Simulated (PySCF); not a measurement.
# The cost of calculations on C4H13AsGaN

C4H13AsGaN (SMILES [AsH3+][GaH2-][N]1CCCC1) has 20 atoms, and is taken here as neutral and with spin multiplicity 1. An NMR calculation at the PBE0/pcSseg-1 level (232 basis functions) needed 73 s in PySCF, on 1 thread of an Intel Xeon at 2.8 GHz. Every run below took under five minutes.

Neighbour distances include: Ga–As 2.86 Å, Ga–N 1.84 Å, C–N 1.44 Å, C–C 1.54 Å. NMR calculations, computed with PySCF 2.14.0 (with in-house routines). Settings: pcSseg-1 (232 functions); density fitting. Each run used 1 thread of an Intel Xeon at 2.8 GHz.
- PBE0 (continuum solvent, water): 73 s; mean C shielding 144.3 ppm, mean H shielding 28.45 ppm, HOMO–LUMO gap 5.71 eV
- WP04: 69 s; mean C shielding 129.5 ppm, mean H shielding 29.03 ppm, HOMO–LUMO gap 4.95 eV

No cost ratio is given, since the runs differ in settings.

Times are wall-clock times, each measured once on a host shared with other jobs, which makes it rough. The results hold for the settings shown, and need not be converged.
